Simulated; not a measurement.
# What PBE and r²SCAN cost for K2GeF6

The system is a crystal of composition K2GeF6. A run at the r²SCAN level (18 atoms, 5×5×3 k mesh) took 74 s, on 1 thread of an Arm Neoverse V1.

Cell: 18 atoms, space group P6_3mc, edges of 5.685, 5.685 and 9.227 Å, angles of 90°, 90° and 120°, 14.35 Å³ per atom. Single points with forces, stress, populations and field gradients, computed with an electronic-structure code. Settings: a 5×5×3 k mesh; no spin polarisation. Each run used 1 thread of an Arm Neoverse V1.

| Method | Basis | Gap (eV) | Pressure (GPa) | Largest force (eV/Å) | Wall time |
| --- | --- | --- | --- | --- | --- |
| PBE | PAW, 420 eV | 6.36 | 4.4 | 0.400 | 34 s |
| r²SCAN | PAW, 500 eV | 7.26 | −0.4 | 0.174 | 74 s |

No ratio is drawn from the two times, since the runs differ in settings.

The r²SCAN run was launched with `dft run input.yaml --threads 1 --pin off --max-ram 2560MiB --backend cpu --events-out ev --progress --plain --runs-dir out`.

Each time is the wall time of a single run on a shared host, where other jobs can slow it. The times of the program are those of a development build of December 2026. Gaps are read on the k mesh, which can miss the band edges. Results belong to these settings; their convergence is not shown here.
